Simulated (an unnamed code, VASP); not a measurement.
# In2P2: results and run times by method

The system is an interface cell of composition In2P2. A run at the HSE06 level (4 atoms, 4×4×2 k mesh) took 4.5 s in the unnamed code, on one NVIDIA GB300 GPU and 8 threads of an Arm Neoverse V2.

Cell: 4 atoms, edges of 4.002, 4.002 and 6.111 Å, angles of 90°. Single points with forces, populations and analysis of states, run with the unnamed code. Settings: a 4×4×2 k mesh; no spin polarisation. Each run used one NVIDIA GB300 GPU and 8 threads of an Arm Neoverse V2.

| Method | Basis | Gap (eV) | Wall time |
| --- | --- | --- | --- |
| r²SCAN | PAW, 500 eV | 1.15 | 1.5 s |
| HSE06 | PAW, 420 eV | 1.51 | 4.5 s |

No ratio is drawn from the two times, since the runs differ in settings.

Another structure of this composition: 4 atoms, edges of 4.156, 5.878 and 4.156 Å, angles of 90°. Single points with forces and stress, run with VASP 6.6.1. Settings: no spin polarisation.

| Method | Basis | k mesh | Gap (eV) | Hardware | Notes |
| --- | --- | --- | --- | --- | --- |
| PBEsol | PAW (In_d, P), 400 eV | 6×4×6 | 0.57 | 1 MPI rank, AMD EPYC 9R45 (Zen 5) |  |
| r²SCAN | PAW (In_d, P), 440 eV | 4×3×4 | 1.11 | 1 MPI rank, AMD EPYC (Zen 4) | also fields on a grid |
| HSE06 | PAW (In_d, P), 400 eV | 4×3×4 | 1.45 | 1 MPI rank, Intel Xeon | also fields on a grid |

r²SCAN and HSE06 include a first step with PBE.

Each step of the HSE06 (VASP) run was launched with `mpirun -np 1 vasp_std > vasp.out`.

Times are wall-clock times, each measured once on a shared host, where other jobs can slow it. Other jobs may have used the GPU too. The unnamed code was a development build of December 2026, and later builds may differ in speed. Gaps lie between the cell's highest filled and lowest empty level on the k mesh. The results hold for the settings shown, and need not be converged.
